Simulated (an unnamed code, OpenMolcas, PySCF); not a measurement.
# The cost of calculations on Li2

Li2 has 2 atoms, and is taken here as neutral and with spin multiplicity 3, which need not be its ground state. A run at the full CI/aug-cc-pVTZ level (92 basis functions) needed 11 s in the unnamed code, on 1 thread of an Arm Neoverse V2.

Neighbour distances: Li–Li 3.12 Å. Single points, computed with the unnamed code. Each one ran with 1 thread of an Arm Neoverse V2.

| Method | Basis | Energy (hartree) | Correlation energy (hartree) | Wall time | Notes |
| --- | --- | --- | --- | --- | --- |
| LDA | aug-cc-pVTZ (92 functions) | −14.69032 | – | 2.7 s | unrestricted |
| PBE | aug-cc-pVTZ (92 functions) | −14.92480 | – | 6.5 s | unrestricted |
| r²SCAN | aug-cc-pVTZ (92 functions) | −14.96192 | – | 16 s | unrestricted |
| HF | aug-cc-pVTZ (92 functions) | −14.85860 | – | 0.57 s | unrestricted |
| B3LYP | aug-cc-pVTZ (92 functions) | −14.98334 | – | 9.0 s | unrestricted |
| PBE0 | aug-cc-pVTZ (92 functions) | −14.93384 | – | 3.7 s | unrestricted |
| ωB97M-V | aug-cc-pVTZ (92 functions) | −14.94070 | – | 7.5 s | unrestricted |
| B2PLYP | aug-cc-pVTZ (92 functions) | −14.93538 | – | 3.2 s | 2 frozen orbitals; unrestricted |
| RPA@PBE | aug-cc-pVTZ (92 functions) | −14.90547 | −0.05108 | 9.5 s | 2 frozen orbitals; unrestricted |
| CCSD(T) | aug-cc-pVTZ (92 functions) | −14.86338 | −0.00478 | 19 s | 2 frozen orbitals; unrestricted |
| CCSDT | cc-pVDZ (28 functions) | −14.86293 | −0.00507 | 1.8 s | no frozen orbitals; restricted open-shell |
| full CI | aug-cc-pVTZ (92 functions) | −14.86334 | – | 11 s | 2 frozen orbitals; restricted open-shell |

No ratio to PBE/aug-cc-pVTZ is drawn for the higher levels, because of different settings or searches for a lower state.

Another geometry was used too. Neighbour distances: Li–Li 2.67 Å. Single points, run with PySCF 2.14.0. Settings: 6-31G (18 functions); unrestricted. Hardware for each run: 1 thread of an Arm Neoverse N1.

| Method | Energy (hartree) | Correlation energy (hartree) |
| --- | --- | --- |
| PBE | −14.91361 | – |
| r²SCAN | −14.95038 | – |
| PBE0 | −14.92253 | – |
| B2PLYP | −14.92357 | – |
| MP2 | −14.84790 | −0.00244 |
| CISD | −14.85022 | −0.00477 |
| CCSD(T) | −14.85023 | −0.00478 |
| CCSDT | −14.85023 | −0.00478 |

At the same numerical settings on the same kind of machine, CCSDT took about as long as r²SCAN. No ratio to r²SCAN is drawn for the other higher levels, because of a very short run.

The geometry is the same as just above. Single points, computed with OpenMolcas 26.06. Settings: 3-21G (18 functions). Hardware for each run: 1 thread of an Arm Neoverse V1.

| Method | Energy (hartree) | Notes |
| --- | --- | --- |
| PBE | −14.81319 | unrestricted |
| r²SCAN | −14.85126 | unrestricted |
| HF | −14.74786 | unrestricted |
| B3LYP | −14.87093 | unrestricted |
| CCSD(T) | −14.75301 | restricted open-shell |

The full CI/aug-cc-pVTZ run was launched with `dft run in.yaml --threads 1 --pin off --events-out ev --progress --plain --max-ram 2393MiB`.

Each time is the wall time of a single run on a shared host, where other jobs can slow it. The unnamed code was a development build of December 2026, and later builds may differ in speed. Unless noted, its times include a search for a lower state from other starts. Results belong to these settings; their convergence is not shown here.
